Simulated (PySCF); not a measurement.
Timings for C3H3F2N: KT2, B3LYP and more

C3H3F2N (SMILES CC(F)(F)C#N) has 9 atoms, and is taken here as neutral and with spin multiplicity 1. An NMR calculation at the B3LYP/pcSseg-2 level (258 basis functions) took 23 s in PySCF, on 1 thread of an Arm Neoverse V1. Every run below took under a minute.

Neighbour distances: C–F 1.35 Å, C–N 1.15 Å, C–C 1.49 to 1.51 Å, C–H 1.10 Å. NMR calculations, run with PySCF 2.14.0 (with in-house routines). Settings: pcSseg-2 (258 functions); density fitting. Hardware for each run: 1 thread of an Arm Neoverse V1.

Method  Mean C shielding (ppm)  Mean H shielding (ppm)  HOMO–LUMO gap (eV)  Wall time
KT2     97.4                    29.41                   7.44                35 s
KT3     97.4                    29.59                   7.49                35 s
B3LYP   90.4                    29.58                   9.48                23 s
B97-2   96.2                    29.58                   9.65                25 s
PBE0    95.6                    29.48                   10.01               23 s

At the same numerical settings on the same kind of machine, PBE0 took about 0.65 times as long as KT2. A ratio under one can come from fewer iterations or a quieter host. No ratio to KT2 is drawn for B97-2, because of possibly different loads on the hosts.

Each time is the wall time of a single run on a shared host, where other jobs can slow it. The results hold for the settings shown, and need not be converged.
